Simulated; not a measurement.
# MgO at 2 levels of theory: results, times and hardware

The system is a periodic cell of composition MgO. A run at the r²SCAN level (128 atoms, 1×1×1 k mesh) took 68 s, on 7 threads of an Arm Neoverse V2.

Cell: 128 atoms, space group P1, edges of 11.527, 11.527 and 11.920 Å, angles of 60°, 8.75 Å³ per atom. Single points with forces, populations and analysis of states, computed with an electronic-structure code. Settings: a 1×1×1 k mesh; no spin polarisation. Each run used 7 threads of an Arm Neoverse V2.

| Method | Basis | Gap (eV) | Largest force (eV/Å) | Wall time |
| --- | --- | --- | --- | --- |
| PBE | PAW, 420 eV | 2.20 | 11.603 | 36 s |
| r²SCAN | PAW, 500 eV | 2.88 | 11.760 | 68 s |

No ratio is drawn from the two times, since the runs differ in settings. The forces show that the atoms are well away from equilibrium.

Times are wall-clock times, each measured once on a host shared with other jobs, which makes it rough. The times of the program are those of a development build of December 2026. Gaps are read on the k mesh, which can miss the band edges. Results belong to these settings; their convergence is not shown here.
